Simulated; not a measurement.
# How long does r²SCAN take for CHAlOS?

CHAlOS (SMILES [O-][Al+][CH]=S) has 5 atoms, and is taken here as neutral and with spin multiplicity 1. A run at the r²SCAN-D4/def2-SVP level (69 basis functions) needed 2.2 s, on 1 thread of an Arm Neoverse V1. Every run below took under ten seconds.

Neighbour distances: C–S 1.63 Å, Al–O 1.57 Å, Al–C 2.02 Å, C–H 1.10 Å. Single points, computed with an electronic-structure code. Each run used 1 thread of an Arm Neoverse V1.

| Method | Basis | Energy (hartree) | Wall time | Notes |
| --- | --- | --- | --- | --- |
| r²SCAN-D4 | def2-SVP (69 functions) | −754.09600 | 2.2 s | no search from other starts |
| HF | STO-3G (29 functions) | −743.88012 | 0.16 s |  |

No ratio is drawn from the two times, since the runs differ in settings.

The r²SCAN-D4/def2-SVP run was launched with `dft run input.yaml --threads 1 --pin off --max-ram 2610MiB --events-out events.jsonl --progress --plain --runs-dir runs`.

Times are wall-clock times, each measured once on a shared host, where other jobs can slow it. The times of the program are those of a development build of December 2026. Unless noted, its times include a search for a lower state from other starts. Results belong to these settings; their convergence is not shown here.
